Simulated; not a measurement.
# Timings for Be13: PBE, RPA@PBE0 and more

Be13 has 13 atoms, and is taken here with a charge of −1 and with spin multiplicity 2. A run at the RPA@PBE0/pcseg-2 level (195 basis functions) took 20 s, on 4 threads of an Arm Neoverse V2.

Neighbour distances: Be–Be 2.01 to 2.36 Å. Single points, run with an electronic-structure code. Settings: unrestricted; no search from other starts. Hardware for each run: 4 threads of an Arm Neoverse V2.

| Method | Basis | Energy (hartree) | Correlation energy (hartree) | Wall time | Notes |
| --- | --- | --- | --- | --- | --- |
| BLYP | def2-TZVPD (286 functions) | −191.51646 | – | 14 s | started from an earlier run |
| PBE | def2-TZVPD (286 functions) | −191.31192 | – | 14 s | started from an earlier run; also forces |
| r²SCAN | def2-TZVPD (286 functions) | −191.57996 | – | 65 s | started from an earlier run |
| HF | STO-3G (65 functions) | −187.44069 | – | 0.90 s |  |
| BHLYP | def2-TZVPD (286 functions) | −191.51776 | – | 68 s | started from an earlier run |
| PBE0 | def2-TZVPD (286 functions) | −191.36668 | – | 25 s | started from an earlier run |
| B2PLYP | def2-TZVPD (286 functions) | −191.48667 | – | 56 s | no frozen orbitals; started from an earlier run |
| MP2 | def2-TZVPD (286 functions) | −191.13504 | −1.07660 | 67 s | no frozen orbitals; started from an earlier run |
| RPA@PBE0 | pcseg-2 (195 functions) | −190.97913 | −0.98394 | 20 s | 13 frozen orbitals |

No ratio to PBE/def2-TZVPD is drawn for the higher levels, since the runs differ in settings. The highest filled level lies above zero in at least one run, where the extra charge is then held only by the finite basis. ⟨S²⟩ of the unrestricted determinant reaches 1.31, against 0.75 for a pure spin state.

The RPA@PBE0/pcseg-2 run was launched with `dft run in.yaml --threads 4 --pin off --events-out ev --progress --plain --max-ram 4787MiB`.

Each time is the wall time of a single run on a shared host, where other jobs can slow it. The program was a development build of December 2026, and later builds may differ in speed. The results hold for the settings shown, and need not be converged.
